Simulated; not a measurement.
# How long does r²SCAN take for BeSiH3OF?

BeSiH3OF has 7 atoms, and is taken here as neutral and with spin multiplicity 1. A run at the r²SCAN-D4/def2-SVP level (70 basis functions) took 0.82 s, on 2 threads of an Intel Xeon at 2.7 GHz. Every run below took under ten seconds.

Neighbour distances: Si–O 1.51 Å, Be–F 1.45 Å, Be–O 1.67 Å, Be–H 1.29 Å. No bond of normal length joins BeSiHOF, H and H, which come within 0.78 Å. Single points, computed with an electronic-structure code. Hardware for each run: 2 threads of an Intel Xeon at 2.7 GHz.
- r²SCAN-D4 (def2-SVP, 70 functions; no search from other starts): 0.82 s; energy −480.79254 hartree
- HF (STO-3G, 27 functions): 0.25 s; energy −473.70579 hartree

No ratio is drawn from the two times, since the runs differ in settings.

The r²SCAN-D4/def2-SVP run was launched with `dft run input.yaml --threads 2 --pin off --max-ram 4350MiB --events-out events.jsonl --progress --plain --runs-dir runs`.

Each time is the wall time of a single run on a shared host, where other jobs can slow it. The program was a development build of December 2026, and later builds may differ in speed. Unless noted, its times include a search for a lower state from other starts. Results belong to these settings; their convergence is not shown here.
